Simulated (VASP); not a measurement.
# What RPBE and r²SCAN cost for SrIn2Ge2

The system is a crystal of composition SrIn2Ge2. A run at the r²SCAN level (10 atoms, 5×5×1 k mesh) needed 15 min in VASP, with 1 MPI rank on an Intel Xeon.

Cell: 10 atoms, space group P6_3/mmc, edges of 4.087, 4.087 and 17.780 Å, angles of 90°, 90° and 60°, 25.72 Å³ per atom. Single points with forces, stress and fields on a grid, computed with VASP 6.6.1. Settings: a 5×5×1 k mesh; no spin polarisation. Each run used 1 MPI rank on an Intel Xeon.
- RPBE (plane waves to 500 eV with PAW (Ge_d, In_d, Sr_sv)): 5.0 min; no gap, pressure 10.5 GPa, largest force 0.134 eV/Å
- r²SCAN (plane waves to 550 eV with PAW (Ge_d, In_d, Sr_sv)): 15 min; no gap, pressure 7.5 GPa, largest force 0.394 eV/Å

No ratio is drawn from the two times, since the runs differ in settings. The time of r²SCAN includes a first step with PBE, which took 3.6 min.

Each step of the r²SCAN run was launched with `mpirun -np 1 vasp_std > vasp.out`.

Times are wall-clock times, each measured once on a host shared with other jobs, which makes it rough. Results belong to these settings; their convergence is not shown here.
